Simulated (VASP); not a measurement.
# How long does r²SCAN take for Zn2SnO3?

The system is a crystal of composition Zn2SnO3. A run at the r²SCAN level (12 atoms, 6×6×6 k mesh) needed 59 min in VASP, with 1 MPI rank on an AMD EPYC (Zen 5).

Cell: 12 atoms, space group Cm, edges of 5.987, 5.987 and 5.563 Å, angles of 91.1°, 91.1° and 119°, 14.52 Å³ per atom. Single points with forces and stress, computed with VASP 6.6.1. Settings: a 6×6×6 k mesh; no spin polarisation.

| Method | Basis | Gap (eV) | Pressure (GPa) | Largest force (eV/Å) | Wall time | Hardware | Notes |
| --- | --- | --- | --- | --- | --- | --- | --- |
| PBE | PAW (O, Sn_d, Zn), 520 eV | 1.26 | 0.5 | 0.067 | 18 min | 1 MPI rank, virtual AMD Turin | also fields on a grid |
| r²SCAN | PAW (O, Sn_d, Zn), 660 eV | 1.48 | −4.2 | 0.355 | 59 min | 1 MPI rank, AMD EPYC (Zen 5) |  |

No ratio is drawn from the two times, since the runs differ in hardware and settings. The time of r²SCAN includes a first step with PBE, which took 18 min. A busy host probably lengthened the run of PBE.

Each step of the r²SCAN run was launched with `mpirun -np 1 vasp_std > vasp.out`.

Each time is the wall time of a single run on a host shared with other jobs, which makes it rough. Gaps are read on the k mesh, which can miss the band edges. Results belong to these settings; their convergence is not shown here.
